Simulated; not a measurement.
# BSi4NH12 at 4 levels of theory: results, times and hardware

BSi4NH12 (SMILES BN([SiH3])[SiH2][SiH2][SiH3]) has 18 atoms, and is taken here as neutral and with spin multiplicity 1. A run at the CCSD(T)/def2-SVP level (160 basis functions) finished in 48 s, on 2 threads of an Arm Neoverse V2. Every run below took under a minute.

Neighbour distances include: Si–Si 2.35 Å, Si–N 1.77 to 1.78 Å, B–N 1.41 Å, Si–H 1.49 to 1.50 Å. Single points, computed with an electronic-structure code. Each one ran with 2 threads of an Arm Neoverse V2.

| Method | Basis | Energy (hartree) | Correlation energy (hartree) | HOMO–LUMO gap (eV) | Dipole (D) | Wall time | Notes |
| --- | --- | --- | --- | --- | --- | --- | --- |
| PBE0 | def2-SVPD (232 functions) | −1243.82117 | – | 7.04 | 0.79 | 16 s | also forces |
| MP2 | def2-TZVPP (398 functions) | −1242.80926 | −0.81944 | – | – | 23 s | 22 frozen orbitals |
| CCSD(T) | def2-SVP (160 functions) | −1242.26842 | −0.78388 | – | – | 48 s | 22 frozen orbitals |

No ratio to PBE0/def2-SVPD is drawn for MP2/def2-TZVPP or CCSD(T)/def2-SVP, since the runs differ in settings.

Another geometry was used too. Neighbour distances include: Si–Si 2.31 to 2.32 Å, Si–N 1.75 to 1.77 Å, B–N 1.40 Å, Si–H 1.46 to 1.48 Å. Single point, run with an electronic-structure code. Settings: def2-SVP (160 functions); no search from other starts. r²SCAN-D4 took 4.5 s on 2 threads of an Arm Neoverse V2. Result: energy −1244.24291 hartree, HOMO–LUMO gap 5.52 eV.

The CCSD(T)/def2-SVP run was launched with `dft run input.yaml --threads 2 --pin off --max-ram 6090MiB --events-out events.jsonl --progress --plain --runs-dir runs`.

Each time is the wall time of a single run on a shared host, where other jobs can slow it. The program was a development build of December 2026, and later builds may differ in speed. Unless noted, its times include a search for a lower state from other starts. Results belong to these settings; their convergence is not shown here.
